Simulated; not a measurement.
# What PBE and r²SCAN cost for LiNiH2

The system is a crystal of composition LiNiH2. A run at the r²SCAN level (4 atoms, 10×10×12 k mesh) finished in 32 s, on 1 thread of an Intel Xeon 6975P-C (Granite Rapids). Every run below took under a minute.

Cell: 4 atoms, space group P4/mmm, edges of 3.233, 3.233 and 2.766 Å, angles of 90°, 7.23 Å³ per atom. Single points with forces and stress, computed with an electronic-structure code. Settings: no spin polarisation. Each run used 1 thread of an Intel Xeon 6975P-C (Granite Rapids).

| Method | Basis | k mesh | Gap (eV) | Pressure (GPa) | Wall time | Notes |
| --- | --- | --- | --- | --- | --- | --- |
| PBE-D3(BJ) | PAW, 420 eV | 6×6×6 | none | −3.6 | 0.72 s |  |
| r²SCAN | PAW, 500 eV | 10×10×12 | none | −1.8 | 32 s | also Bader charges and fields on a grid |

No ratio is drawn from the two times, since the runs differ in settings.

The r²SCAN run was launched with `dft run input.yaml --threads 1 --pin off --max-ram 2560MiB --backend cpu --events-out ev --progress --plain --runs-dir out`.

Each time is the wall time of a single run on a host shared with other jobs, which makes it rough. The program was a development build of December 2026, and later builds may differ in speed. Results belong to these settings; their convergence is not shown here.
